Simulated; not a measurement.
# What PBE and r²SCAN cost for YbRh2

The system is a crystal of composition YbRh2. A relaxation of cell and atoms at the r²SCAN level (6 atoms, 8×8×8 k mesh) took 13 s, on 8 threads of an Intel Xeon Platinum 8488C (Sapphire Rapids). Every run below took under a minute.

Starting cell: 6 atoms, space group Fd-3m, edges of 5.273 Å, angles of 60°, 17.28 Å³ per atom. Relaxations of cell and atoms, computed with an electronic-structure code. Further output: fields on a grid. Settings: an 8×8×8 k mesh; no spin polarisation.

| Method | Basis | Relaxed volume (Å³/atom) | Gap (eV) | Wall time | Hardware |
| --- | --- | --- | --- | --- | --- |
| PBE | PAW, 420 eV | 17.75 | none | 15 s | 8 threads, Arm Neoverse V1 |
| PBEsol | PAW, 420 eV | 16.93 | none | 15 s | 8 threads, Arm Neoverse V1 |
| r²SCAN | PAW, 500 eV | 17.28 | none | 13 s | 8 threads, Intel Xeon Platinum 8488C (Sapphire Rapids) |

No ratio to PBE is drawn for r²SCAN, since the runs differ in hardware and settings.

The r²SCAN run was launched with `dft run input.yaml --threads 8 --pin off --max-ram 14336MiB --backend cpu --events-out ev --progress --plain --runs-dir out`.

Times are wall-clock times, each measured once on a host shared with other jobs, which makes it rough. The program was a development build of December 2026, and later builds may differ in speed. Results belong to these settings; their convergence is not shown here.
